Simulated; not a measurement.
# How long does HSE06 take for La16HO23?

The system is a supercell of composition La16HO23 with a charge of −1 per cell. A run at the HSE06 level (40 atoms, 1×1×1 shifted k mesh) took 99 s, on 8 threads of an Intel Xeon Platinum 8488C (Sapphire Rapids), building on an earlier run. Every run below took under five minutes.

Cell: 40 atoms, edges of 7.881, 7.881 and 12.376 Å, angles of 90°, 90° and 120°, 16.64 Å³ per atom. Single points with forces, run with an electronic-structure code. Settings: a 1×1×1 shifted k mesh; no spin polarisation. Each one ran with 8 threads of an Intel Xeon Platinum 8488C (Sapphire Rapids).
- PBE (plane waves to 550 eV with PAW (an earlier set)): 7.5 s; gap 0.41 eV, largest force 0.019 eV/Å
- r²SCAN (plane waves to 500 eV with PAW (an earlier set)): 9.3 s; gap 0.46 eV, largest force 0.097 eV/Å
- HSE06 (plane waves to 420 eV with PAW (an earlier set); started from an earlier run; also populations and analysis of states): 99 s; gap 0.87 eV, largest force 0.406 eV/Å

No ratio to PBE is drawn for r²SCAN or HSE06, since the runs differ in settings. At one k point in this cell, the results of HSE06 may be off.

The HSE06 run was launched with `dft run input.yaml --threads 8 --pin off --max-ram 18841MiB --backend cpu --events-out ev --progress --plain --runs-dir out`.

Times are wall-clock times, each measured once on a shared host, where other jobs can slow it. The times of the program are those of a development build of December 2026. Gaps lie between the cell's highest filled and lowest empty level on the k mesh. The 1×1×1 mesh is coarse, and a denser one would cost more. Results belong to these settings; their convergence is not shown here.
